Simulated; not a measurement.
# What PBE and HSE06 cost for VCd35Se36

The system is a supercell of composition VCd35Se36 with a charge of +3 per cell. A run at the HSE06 level (72 atoms, 1×1×1 k mesh) took 30 s, on one NVIDIA H100 GPU and 4 threads of an AMD EPYC 7R13 (Zen 3), building on an earlier run.

Cell: 72 atoms, edges of 13.021, 13.021 and 14.156 Å, angles of 90°, 90° and 120°, 28.87 Å³ per atom. Single points with forces, run with an electronic-structure code. Settings: no spin polarisation. Hardware for each run: one NVIDIA H100 GPU and 4 threads of an AMD EPYC 7R13 (Zen 3).
- PBE (plane waves to 420 eV with PAW (an earlier set); 1×1×1 mesh; started from an earlier run): 5.4 s; gap 0.45 eV, largest force 0.234 eV/Å
- r²SCAN (plane waves to 500 eV with PAW (an earlier set); 1×1×1 shifted mesh): 8.5 s; gap 0.65 eV, largest force 0.141 eV/Å
- HSE06 (plane waves to 420 eV with PAW (an earlier set); 1×1×1 mesh; started from an earlier run; also populations and analysis of states): 30 s; gap 1.09 eV, largest force 0.674 eV/Å

No ratio to PBE is drawn for r²SCAN or HSE06, since the runs differ in settings. From PBE to HSE06 the gap goes from 0.45 to 1.09 eV.

Each time is the wall time of a single run on a host shared with other jobs, which makes it rough. Other jobs may have used the GPU too. The program was a development build of December 2026, and later builds may differ in speed. Gaps lie between the cell's highest filled and lowest empty level on the k mesh. The results hold for the settings shown, and need not be converged.
